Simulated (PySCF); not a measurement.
# How long does PBE0 take for C5H7O2?

C5H7O2 (SMILES CC=CCC(=O)[O-]) has 14 atoms, and is taken here with a charge of −1 and with spin multiplicity 1. An NMR calculation at the PBE0/pcSseg-1 level (154 basis functions) needed 18 s in PySCF, on 1 thread of an Arm Neoverse V2.

Neighbour distances: C–O 1.23 Å, C–C 1.33 to 1.63 Å, C–H 1.09 Å. NMR calculations, computed with PySCF 2.14.0 (with in-house routines). Settings: pcSseg-1 (154 functions); density fitting. Each run used 1 thread of an Arm Neoverse V2.
- KT2: 21 s; mean C shielding 92.6 ppm, mean H shielding 28.28 ppm, HOMO–LUMO gap 3.50 eV
- PBE0 (also field gradients and fields on a grid): 18 s; mean C shielding 87.5 ppm, mean H shielding 28.41 ppm, HOMO–LUMO gap 5.63 eV
- mPW1PW91 (also field gradients): 14 s; mean C shielding 86.5 ppm, mean H shielding 28.47 ppm, HOMO–LUMO gap 5.65 eV

No ratio to KT2 is drawn for PBE0 or mPW1PW91, since the runs differ in settings.

Times are wall-clock times, each measured once on a shared host, where other jobs can slow it. Results belong to these settings; their convergence is not shown here.
